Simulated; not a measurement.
# Timings for SiSbNH5OF: PBE and PBE0

SiSbNH5OF has 10 atoms, and is taken here as neutral and with spin multiplicity 1. A geometry optimisation at the PBE0/def2-SVP level (111 basis functions) took 1.7 min, on 2 threads of an Arm Neoverse V2. Every run below took under five minutes.

Neighbour distances at the start include: Si–Sb 3.01 Å, Sb–O 1.98 Å, Si–F 1.70 Å, Si–O 1.79 Å. Geometry optimisations, computed with an electronic-structure code. Settings: def2-SVP (111 functions); core potential.
- PBE-D4: 41 s on 4 threads of an Arm Neoverse V1; energy −762.02942 hartree, dipole 2.90 D
- PBE0: 1.7 min on 2 threads of an Arm Neoverse V2; energy −762.06414 hartree, dipole 2.90 D

No cost ratio is given, since the runs differ in hardware and settings.

The PBE0 run was launched with `dft run input.yaml --threads 2 --pin off --max-ram 3072MiB --backend cpu --events-out ev --progress --plain --runs-dir out`.

Each time is the wall time of a single run on a host shared with other jobs, which makes it rough. The times of the program are those of a development build of December 2026. Unless noted, its times include a search for a lower state from other starts. Results belong to these settings; their convergence is not shown here.
